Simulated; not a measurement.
# The cost of calculations on Na6P

Na6P has 7 atoms, and is taken here with a charge of −1 and with spin multiplicity 1. A run at the CCSD(T)/def2-SVPD level (132 basis functions) took 42 s, on 4 threads of an Intel Xeon Platinum 8488C (Sapphire Rapids), building on an earlier run. Every run below took under a minute.

Neighbour distances: Na–P 2.74 Å, Na–Na 3.40 to 3.41 Å. Single points, run with an electronic-structure code. Settings: no search from other starts. Hardware for each run: 4 threads of an Intel Xeon Platinum 8488C (Sapphire Rapids).

| Method | Basis | Energy (hartree) | Correlation energy (hartree) | HOMO–LUMO gap (eV) | Wall time | Notes |
| --- | --- | --- | --- | --- | --- | --- |
| PBE-D4 | def2-TZVPD (253 functions) | −1314.38839 | – | 0.28 | 6.0 s | started from an earlier run; also forces |
| r²SCAN-D4 | def2-TZVPD (253 functions) | −1315.01391 | – | 0.34 | 8.0 s | started from an earlier run |
| HF | STO-3G (63 functions) | −1294.57456 | – | 3.31 | 0.45 s |  |
| BHLYP-D4 | def2-TZVPD (253 functions) | −1315.16108 | – | 1.48 | 9.0 s | started from an earlier run |
| PBE0-D4 | def2-TZVPD (253 functions) | −1314.49253 | – | 0.93 | 8.0 s | started from an earlier run |
| r²SCANh-D4 | def2-TZVPD (253 functions) | −1314.99339 | – | 0.59 | 12 s | started from an earlier run |
| PBE-QIDH | def2-TZVPD (253 functions) | −1314.17498 | – | – | 16 s | 11 frozen orbitals; started from an earlier run |
| MP2 | def2-TZVPD (253 functions) | −1313.17368 | −1.24689 | – | 16 s | 11 frozen orbitals; started from an earlier run |
| CCSD(T) | def2-SVPD (132 functions) | −1311.74360 | −0.27538 | – | 42 s | 11 frozen orbitals; started from an earlier run |

No ratio to PBE-D4/def2-TZVPD is drawn for the higher levels, since the runs differ in settings. The highest filled level lies above zero in at least one run, where the extra charge is then held only by the finite basis.

The CCSD(T)/def2-SVPD run was launched with `dft run in.yaml --threads 4 --pin off --events-out ev --progress --plain --max-ram 4787MiB`.

Times are wall-clock times, each measured once on a host shared with other jobs, which makes it rough. The program was a development build of December 2026, and later builds may differ in speed. The results hold for the settings shown, and need not be converged.
